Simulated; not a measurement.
# What SVWN5 and PBE0-DH cost for BSiPH4O

BSiPH4O has 8 atoms, and is taken here with a charge of +1 and with spin multiplicity 2. A run at the PBE0-DH/x2c-TZVPPall level (202 basis functions) needed 13 s, on 2 threads of an Arm Neoverse V2. Every run below took under a minute.

Neighbour distances include: Si–P 2.19 Å, P–O 1.70 Å, Si–O 1.69 Å, B–Si 1.95 Å. Single points, run with an electronic-structure code. Settings: unrestricted. Hardware for each run: 2 threads of an Arm Neoverse V2.

| Method | Basis | Energy (hartree) | Wall time | Notes |
| --- | --- | --- | --- | --- |
| SVWN5 | def2-TZVP (160 functions) | −729.77022 | 8.5 s |  |
| PBE0-DH | x2c-TZVPPall (202 functions) | −734.09662 | 13 s | 12 frozen orbitals |

No ratio is drawn from the two times, since the runs differ in settings.

The PBE0-DH/x2c-TZVPPall run was launched with `dft run in.yaml --threads 2 --pin off --events-out ev --progress --plain --max-ram 4352MiB`.

Each time is the wall time of a single run on a host shared with other jobs, which makes it rough. The program was a development build of December 2026, and later builds may differ in speed. Unless noted, its times include a search for a lower state from other starts. The results hold for the settings shown, and need not be converged.
